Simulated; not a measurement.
# The cost of calculations on Nb4B4

Nb4B4 has 8 atoms, and is taken here as neutral and with spin multiplicity 5, which need not be its ground state. A run at the MP2/def2-TZVP level (284 basis functions) needed 21 s, on 4 threads of an AMD EPYC 9R45 (Zen 5), building on an earlier run.

Neighbour distances: Nb–Nb 2.52 to 3.00 Å, Nb–B 2.14 to 2.26 Å, B–B 1.61 to 1.62 Å. Single points, computed with an electronic-structure code. Settings: unrestricted; no search from other starts. Hardware for each run: 4 threads of an AMD EPYC 9R45 (Zen 5).

| Method | Basis | Energy (hartree) | Correlation energy (hartree) | Wall time | Notes |
| --- | --- | --- | --- | --- | --- |
| PBE-D4 | def2-TZVP (284 functions) | −327.17844 | – | 6.5 s | core potential; started from an earlier run |
| r²SCAN-D4 | def2-TZVP (284 functions) | −327.24887 | – | 14 s | core potential; started from an earlier run |
| HF | STO-3G (128 functions) | −14961.18766 | – | 17 s |  |
| BHLYP-D4 | def2-TZVP (284 functions) | −326.56995 | – | 56 s | core potential; started from an earlier run |
| PBE0-D4 | def2-TZVP (284 functions) | −326.98662 | – | 17 s | core potential; started from an earlier run |
| B2PLYP | def2-TZVP (284 functions) | −326.72920 | – | 22 s | 4 frozen orbitals; core potential; started from an earlier run |
| MP2 | def2-TZVP (284 functions) | −325.90392 | −2.05862 | 21 s | 4 frozen orbitals; core potential; started from an earlier run |

No ratio to PBE-D4/def2-TZVP is drawn for the higher levels, because of a start from an earlier run. ⟨S²⟩ of the unrestricted determinant reaches 9.33, against 6.00 for a pure spin state.

The MP2/def2-TZVP run was launched with `dft run in.yaml --threads 4 --pin off --events-out ev --progress --plain --max-ram 4787MiB`.

Times are wall-clock times, each measured once on a shared host, where other jobs can slow it. The times of the program are those of a development build of December 2026. Results belong to these settings; their convergence is not shown here.
